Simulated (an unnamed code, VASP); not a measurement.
Timings for MnTlF3: PBE and r²SCAN

The system is a crystal of composition MnTlF3. A run at the r²SCAN level (5 atoms, 6×6×6 k mesh) finished in 5.8 min in VASP, with 1 MPI rank on an AMD EPYC (Zen 5).

Starting cell: 5 atoms, space group Pm-3m, edges of 4.288 Å, angles of 90°, 15.77 Å³ per atom. Relaxation of cell and atoms, run with the unnamed code. Further output: populations. Settings: plane waves to 420 eV with PAW; a 6×6×6 k mesh; spin-polarised; PBE. Result: relaxed volume 15.94 Å³/atom, gap 1.25 eV, net moment 5.00 μB.

Another cell: 5 atoms, space group Pm-3m, edges of 4.280 Å, angles of 90°, 15.68 Å³ per atom. Single point with populations, computed with VASP 6.6.1. Settings: plane waves to 660 eV with PAW (F, Mn_pv, Tl_d); a 6×6×6 k mesh; spin-polarised. r²SCAN took 5.8 min with 1 MPI rank on an AMD EPYC (Zen 5). Result: gap 1.93 eV, pressure −2.3 GPa, net moment 5.00 μB.

The time of r²SCAN includes a first step with PBE, which took 81 s.

Each step of the r²SCAN run was launched with:
    mpirun -np 1 vasp_std > vasp.out

Times are wall-clock times, each measured once on a host shared with other jobs, which makes it rough. The unnamed code was a development build of December 2026. Gaps are read on the k mesh, which can miss the band edges. The results hold for the settings shown, and need not be converged.
